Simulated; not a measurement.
# What LDA and CCSD(T) cost for C2H3ClInN

C2H3ClInN (SMILES [CH3][In]([Cl])[C]#N) has 8 atoms, and is taken here as neutral and with spin multiplicity 1. A run at the CCSD(T)/def2-QZVPP level (413 basis functions) needed 22 s, on one NVIDIA H100 GPU and 2 threads of an AMD EPYC 7R13 (Zen 3). Every run below took under a minute.

Neighbour distances: In–Cl 2.32 Å, In–C 2.12 Å, C–N 1.15 Å, C–H 1.09 Å. Single points, computed with an electronic-structure code. Settings: core potential.

| Method | Basis | Energy (hartree) | Correlation energy (hartree) | HOMO–LUMO gap (eV) | Dipole (D) | Wall time | Hardware | Notes |
| --- | --- | --- | --- | --- | --- | --- | --- | --- |
| LDA | def2-TZVPP (227 functions) | −780.22617 | – | 4.29 | – | 1.7 s | 2 threads, AMD EPYC 7R13 (Zen 3) |  |
| revPBE-D4 | def2-TZVPP (227 functions) | −783.15415 | – | 4.49 | – | 3.1 s | 2 threads, AMD EPYC 7R13 (Zen 3) |  |
| B97M-V | def2-TZVPP (227 functions) | −783.08525 | – | 4.84 | – | 12 s | 2 threads, AMD EPYC 7R13 (Zen 3) |  |
| r²SCAN-D4 | def2-TZVPP (227 functions) | −783.17344 | – | 4.95 | 4.85 | 6.5 s | 2 threads, AMD EPYC 7R13 (Zen 3) | also forces |
| CAM-B3LYP-D4 | def2-TZVPP (227 functions) | −783.13979 | – | 8.72 | – | 6.5 s | 2 threads, AMD EPYC 7R13 (Zen 3) |  |
| HSE06-D4 | def2-TZVPP (227 functions) | −782.88500 | – | 5.75 | – | 6.5 s | 2 threads, AMD EPYC 7R13 (Zen 3) |  |
| PBE0-D4 | def2-TZVPP (227 functions) | −782.90145 | – | 6.52 | – | 4.7 s | 2 threads, AMD EPYC 7R13 (Zen 3) |  |
| PBE-QIDH | def2-TZVPP (227 functions) | −782.59127 | – | – | – | 8.5 s | 2 threads, AMD EPYC 7R13 (Zen 3) | 12 frozen orbitals |
| RPA@PBE | def2-TZVPP (227 functions) | −782.20676 | −1.50544 | – | – | 9.1 s | 2 threads, AMD EPYC 7R13 (Zen 3) | 12 frozen orbitals |
| CCSD(T) | def2-TZVPP (227 functions) | −781.80562 | −1.04281 | – | – | 6.5 s | 1 × NVIDIA H100 + 2 threads, AMD EPYC 7R13 (Zen 3) | 12 frozen orbitals |
| CCSD(T) | def2-QZVPP (413 functions) | −782.04291 | −1.26065 | – | – | 22 s | 1 × NVIDIA H100 + 2 threads, AMD EPYC 7R13 (Zen 3) | 12 frozen orbitals |

No ratio to LDA/def2-TZVPP is drawn for the higher levels, because of different hardware or settings or possibly different loads on the hosts.

The CCSD(T)/def2-QZVPP run was launched with `dft run in.yaml --threads 2 --pin off --events-out ev --progress --plain --max-ram 22528MiB --backend cuda --devices 0, --max-vram 18GiB`.

Each time is the wall time of a single run on a host shared with other jobs, which makes it rough. Other jobs may have used the GPU too. The program was a development build of December 2026, and later builds may differ in speed. Unless noted, its times include a search for a lower state from other starts. Results belong to these settings; their convergence is not shown here.
